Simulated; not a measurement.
# The cost of calculations on Li16Nb16CuO48

The system is a supercell of composition Li16Nb16CuO48 with a charge of +1 per cell. A run at the HSE06 level (81 atoms, 1×1×1 k mesh) finished in 1.7 min, on 8 threads of an Arm Neoverse V2. Every run below took under five minutes.

Cell: 81 atoms, edges of 11.101 Å, angles of 55.7°, 10.76 Å³ per atom. Single points with forces, computed with an electronic-structure code. Settings: no spin polarisation. Each one ran with 8 threads of an Arm Neoverse V2.

| Method | Basis | k mesh | Gap (eV) | Largest force (eV/Å) | Wall time |
| --- | --- | --- | --- | --- | --- |
| PBE | PAW (an earlier set), 420 eV | 1×1×1 shifted | 1.81 | 0.141 | 11 s |
| r²SCAN | PAW (an earlier set), 500 eV | 1×1×1 | 1.92 | 0.185 | 12 s |
| HSE06 | PAW (an earlier set), 420 eV | 1×1×1 | 3.24 | 0.520 | 1.7 min |

No ratio to PBE is drawn for r²SCAN or HSE06, since the runs differ in settings.

The HSE06 run was launched with `dft run input.yaml --threads 8 --pin off --max-ram 19783MiB --backend cpu --events-out ev --progress --plain --runs-dir out`.

Times are wall-clock times, each measured once on a shared host, where other jobs can slow it. The times of the program are those of a development build of December 2026. Gaps lie between the cell's highest filled and lowest empty level on the k mesh. The 1×1×1 mesh is coarse, and a denser one would cost more. Results belong to these settings; their convergence is not shown here.
